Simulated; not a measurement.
# How long does CCSD(T) take for Li6?

Li6 has 6 atoms, and is taken here with a charge of +1 and with spin multiplicity 2. A run at the CCSD(T)/def2-TZVPP level (114 basis functions) needed 15 s, on 4 threads of an Arm Neoverse V2, building on an earlier run.

Neighbour distances: Li–Li 2.63 to 3.15 Å. Single points, run with an electronic-structure code. Settings: unrestricted; no search from other starts; started from an earlier run. Each run used 4 threads of an Arm Neoverse V2.

| Method | Basis | Energy (hartree) | Correlation energy (hartree) | Wall time | Notes |
| --- | --- | --- | --- | --- | --- |
| PBE | def2-TZVP (84 functions) | −44.79010 | – | 1.1 s |  |
| revPBE | def2-TZVP (84 functions) | −44.93000 | – | 1.3 s |  |
| r²SCAN | def2-TZVP (84 functions) | −44.89349 | – | 4.2 s | also forces |
| HF | def2-TZVP (84 functions) | −44.53277 | – | 0.45 s |  |
| B3LYP | def2-TZVP (84 functions) | −44.96089 | – | 1.1 s |  |
| r²SCANh | def2-TZVP (84 functions) | −44.89249 | – | 4.0 s |  |
| ωB97M-V | def2-TZVP (84 functions) | −44.85184 | – | 7.0 s |  |
| MP2 | def2-TZVP (84 functions) | −44.75160 | −0.21883 | 0.40 s | no frozen orbitals |
| RPA@PBE | def2-TZVP (84 functions) | −45.02584 | −0.51055 | 1.4 s | no frozen orbitals |
| CCSD(T) | def2-TZVPP (114 functions) | −44.82991 | −0.28887 | 15 s | no frozen orbitals |

No ratio to PBE/def2-TZVP is drawn for the higher levels, because of different settings or a start from an earlier run. ⟨S²⟩ of the unrestricted determinant reaches 1.38, against 0.75 for a pure spin state. The T1 diagnostic reaches 0.076, so coupled cluster is less dependable here than usual.

The CCSD(T)/def2-TZVPP run was launched with `dft run in.yaml --threads 4 --pin off --events-out ev --progress --plain --max-ram 3916MiB`.

Each time is the wall time of a single run on a shared host, where other jobs can slow it. The times of the program are those of a development build of December 2026. The results hold for the settings shown, and need not be converged.
